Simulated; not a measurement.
# What HF and r²SCAN cost for BH2SeSF

BH2SeSF (SMILES F[BH2-][S+]=[Se]) has 6 atoms, and is taken here as neutral and with spin multiplicity 1. A run at the r²SCAN-D4/def2-SVP level (88 basis functions) took 6.0 s, on 2 threads of an Intel Xeon at 2.5 GHz (Skylake/Cascade Lake). Every run below took under ten seconds.

Neighbour distances: Se–S 2.06 Å, B–S 1.96 Å, B–F 1.36 Å, B–H 1.19 Å. Single points, computed with an electronic-structure code. Each one ran with 2 threads of an Intel Xeon at 2.5 GHz (Skylake/Cascade Lake).

| Method | Basis | Energy (hartree) | Wall time | Notes |
| --- | --- | --- | --- | --- |
| r²SCAN-D4 | def2-SVP (88 functions) | −2925.03905 | 6.0 s | no search from other starts |
| HF | STO-3G (39 functions) | −2890.27581 | 2.5 s |  |

No cost ratio is given, since the runs differ in settings. A busy host probably lengthened the run of HF/STO-3G.

The r²SCAN-D4/def2-SVP run was launched with `dft run input.yaml --threads 2 --pin off --max-ram 4350MiB --events-out events.jsonl --progress --plain --runs-dir runs`.

Each time is the wall time of a single run on a shared host, where other jobs can slow it. The times of the program are those of a development build of December 2026. Unless noted, its times include a search for a lower state from other starts. The results hold for the settings shown, and need not be converged.
